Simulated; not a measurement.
Sr2ZnS3 at 2 levels of theory: results, times and hardware

The system is a crystal of composition Sr2ZnS3. A run at the r²SCAN level (6 atoms, 8×8×8 k mesh) took 17 s, on 2 threads of an Arm Neoverse V2. Every run below took under a minute.

Cell: 6 atoms, space group I4/mmm, edges of 8.883 Å, angles of 152.9°, 152.9° and 38.8°, 24.27 Å³ per atom. Single points with forces, stress and bands on a path, run with an electronic-structure code. Settings: an 8×8×8 k mesh; no spin polarisation. Each one ran with 2 threads of an Arm Neoverse V2.

Method  Basis        Gap (eV)  Pressure (GPa)  Largest force (eV/Å)  Wall time
PBE     PAW, 420 eV  1.45      0.8             0.072                 9.3 s
r²SCAN  PAW, 500 eV  1.93      0.0             0.001                 17 s

No ratio is drawn from the two times, since the runs differ in settings.

The r²SCAN run was launched with:
    dft run input.yaml --threads 2 --pin off --max-ram 3686MiB --backend cpu --events-out ev --progress --plain --runs-dir out

Each time is the wall time of a single run on a host shared with other jobs, which makes it rough. The times of the program are those of a development build of December 2026. Gaps are read on the k mesh, which can miss the band edges. Results belong to these settings; their convergence is not shown here.
